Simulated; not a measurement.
# The cost of calculations on Be32Se31

The system is a supercell of composition Be32Se31 with a charge of +2 per cell. A run at the HSE06 level (63 atoms, 1×1×1 shifted k mesh) needed 17 s, on one NVIDIA GB200 GPU and 8 threads of an Arm Neoverse V2. Every run below took under a minute.

Cell: 63 atoms, edges of 10.258 Å, angles of 90°, 17.13 Å³ per atom. Single point with forces, populations and analysis of states, computed with an electronic-structure code. Settings: plane waves to 420 eV with PAW; a 1×1×1 shifted k mesh; no spin polarisation; symmetry off. HSE06 took 17 s on one NVIDIA GB200 GPU and 8 threads of an Arm Neoverse V2. Result: gap 3.42 eV, largest force 0.063 eV/Å.

Starting cell: 63 atoms, edges of 10.258 Å, angles of 90°, 17.13 Å³ per atom. Its atoms' positions may differ from those above. Relaxation of the atoms, run with an electronic-structure code. Further output: populations. Settings: plane waves to 420 eV with PAW; a 1×1×1 shifted k mesh; no spin polarisation; symmetry off. PBEsol took 3.8 s on one NVIDIA GB200 GPU and 8 threads of an Arm Neoverse V2. Result: gap 2.46 eV.

The HSE06 run was launched with `dft run in.yaml --threads 8 --pin off --max-ram 118750MiB --runs-dir r --events-out ev --progress --plain --backend cuda --devices 0, --max-vram 170GiB`.

Times are wall-clock times, each measured once on a shared host, where other jobs can slow it. Other jobs may have used the GPU too. The program was a development build of December 2026, and later builds may differ in speed. Gaps lie between the cell's highest filled and lowest empty level on the k mesh. Results belong to these settings; their convergence is not shown here.
